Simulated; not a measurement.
# The cost of calculations on CrP2O6

The system is a crystal of composition CrP2O6. A run at the r²SCAN level (18 atoms, 5×5×7 k mesh) needed 4.6 min, on 1 thread of an Arm Neoverse V1.

Cell: 18 atoms, space group C2/c, edges of 6.916, 6.916 and 5.015 Å, angles of 104°, 104° and 84.4°, 12.54 Å³ per atom. Single points with forces, stress, populations and field gradients, computed with an electronic-structure code. Settings: a 5×5×7 k mesh; no spin polarisation. Each run used 1 thread of an Arm Neoverse V1.
- PBE (plane waves to 420 eV with PAW): 1.8 min; no gap, pressure −4.3 GPa, largest force 1.185 eV/Å
- r²SCAN (plane waves to 500 eV with PAW): 4.6 min; no gap, pressure −9.8 GPa, largest force 0.785 eV/Å

No cost ratio is given, since the runs differ in settings. The forces show that the atoms are well away from equilibrium.

The r²SCAN run was launched with `dft run input.yaml --threads 1 --pin off --max-ram 2560MiB --backend cpu --events-out ev --progress --plain --runs-dir out`.

Times are wall-clock times, each measured once on a host shared with other jobs, which makes it rough. The program was a development build of December 2026, and later builds may differ in speed. Results belong to these settings; their convergence is not shown here.
